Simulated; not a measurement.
# Timings for Si2H4Cl2: PBE and BHLYP

Si2H4Cl2 has 8 atoms, and is taken here as neutral and with spin multiplicity 1. A geometry optimisation at the BHLYP/def2-SVP level (92 basis functions) needed 12 s, on 2 threads of an Arm Neoverse V1.

Neighbour distances at the start: Si–Cl 2.09 Å, Si–H 1.47 to 1.48 Å. No bond of normal length joins SiCl2 and SiH4, which come within 2.66 Å. Geometry optimisation, computed with an electronic-structure code. Settings: def2-SVP (92 functions). BHLYP took 12 s on 2 threads of an Arm Neoverse V1. Result: energy −1501.35539 hartree, dipole 1.27 D.

Neighbour distances at the start: Si–Cl 2.11 to 2.13 Å, Si–H 1.48 to 1.51 Å. No bond of normal length joins SiCl2 and SiH4, which come within 2.66 Å. Geometry optimisation, computed with an electronic-structure code. Settings: def2-SVP (92 functions). PBE took 12 s on 2 threads of an AMD EPYC 7571. Result: energy −1500.67017 hartree, dipole 1.19 D.

The BHLYP run was launched with `dft run input.yaml --threads 2 --pin off --max-ram 3072MiB --backend cpu --events-out ev --progress --plain --runs-dir out`.

Each time is the wall time of a single run on a shared host, where other jobs can slow it. The program was a development build of December 2026, and later builds may differ in speed. Unless noted, its times include a search for a lower state from other starts. Results belong to these settings; their convergence is not shown here.
